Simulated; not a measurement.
# What LDA and CCSD(T) cost for C2H5FSe

C2H5FSe (SMILES C[Se]CF) has 9 atoms, and is taken here as neutral and with spin multiplicity 1. A run at the CCSD(T)/def2-TZVPP level (211 basis functions) took 2.2 min, on 4 threads of an Arm Neoverse V1. Every run below took under five minutes.

Neighbour distances: C–Se 1.93 to 1.94 Å, C–F 1.38 Å, C–H 1.09 Å. Single points, run with an electronic-structure code. Each one ran with 4 threads of an Arm Neoverse V1.

| Method | Basis | Energy (hartree) | Correlation energy (hartree) | HOMO–LUMO gap (eV) | Dipole (D) | Wall time | Notes |
| --- | --- | --- | --- | --- | --- | --- | --- |
| LDA | def2-TZVPP (211 functions) | −2575.87207 | – | 4.71 | – | 1.1 s |  |
| revPBE-D4 | def2-TZVPP (211 functions) | −2580.44495 | – | 4.77 | – | 1.8 s |  |
| B97M-V | def2-TZVPP (211 functions) | −2580.20654 | – | 5.32 | – | 9.0 s |  |
| r²SCAN-D4 | def2-TZVPP (211 functions) | −2580.58023 | – | 5.28 | 1.63 | 4.3 s | also forces |
| BHLYP-D4 | def2-TZVPP (211 functions) | −2580.58498 | – | 8.69 | – | 2.8 s |  |
| HSE06-D4 | def2-TZVPP (211 functions) | −2580.20322 | – | 6.03 | – | 2.9 s |  |
| PBE0-D4 | def2-TZVPP (211 functions) | −2580.20940 | – | 6.81 | – | 2.6 s |  |
| PBE-QIDH | def2-TZVPP (211 functions) | −2579.86438 | – | – | – | 5.5 s | 12 frozen orbitals |
| MP2 | def2-QZVPP (410 functions) | −2579.26883 | −1.22482 | – | – | 20 s | 12 frozen orbitals |
| RPA@PBE | def2-TZVPP (211 functions) | −2579.31430 | −1.37856 | – | – | 4.4 s | 12 frozen orbitals |
| CCSD(T) | def2-TZVPP (211 functions) | −2578.92370 | −0.93535 | – | – | 2.2 min | 12 frozen orbitals |

With matching settings and hardware, PBE-QIDH/def2-TZVPP took about 5.3 times as long as LDA/def2-TZVPP, RPA@PBE/def2-TZVPP about 4.2 times and CCSD(T)/def2-TZVPP about 130 times. No ratio to LDA/def2-TZVPP is drawn for r²SCAN-D4/def2-TZVPP or MP2/def2-QZVPP, since the runs differ in settings.

The CCSD(T)/def2-TZVPP run was launched with `dft run in.yaml --threads 4 --pin off --events-out ev --progress --plain --max-ram 10444MiB`.

Times are wall-clock times, each measured once on a host shared with other jobs, which makes it rough. The program was a development build of December 2026, and later builds may differ in speed. Unless noted, its times include a search for a lower state from other starts. Results belong to these settings; their convergence is not shown here.
